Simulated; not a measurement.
# AlB2H2F at 2 levels of theory: results, times and hardware

AlB2H2F (SMILES B[B][Al][F]) has 6 atoms, and is taken here as neutral and with spin multiplicity 3, which need not be its ground state. A run at the r²SCAN-D4/def2-SVP level (70 basis functions) took 4.2 s, on 1 thread of an Intel Xeon at 2.5 GHz (Skylake/Cascade Lake). Every run below took under ten seconds.

Neighbour distances: Al–F 1.67 Å, Al–B 1.95 Å, B–B 1.58 Å, B–H 1.18 to 1.19 Å. Single points, run with an electronic-structure code. Settings: unrestricted. Each run used 1 thread of an Intel Xeon at 2.5 GHz (Skylake/Cascade Lake).

| Method | Basis | Energy (hartree) | Wall time | Notes |
| --- | --- | --- | --- | --- |
| r²SCAN-D4 | def2-SVP (70 functions) | −392.79764 | 4.2 s | no search from other starts |
| HF | STO-3G (26 functions) | −386.83039 | 0.58 s |  |

No ratio is drawn from the two times, since the runs differ in settings.

The r²SCAN-D4/def2-SVP run was launched with `dft run input.yaml --threads 1 --pin off --max-ram 2610MiB --events-out events.jsonl --progress --plain --runs-dir runs`.

Times are wall-clock times, each measured once on a shared host, where other jobs can slow it. The times of the program are those of a development build of December 2026. Unless noted, its times include a search for a lower state from other starts. Results belong to these settings; their convergence is not shown here.
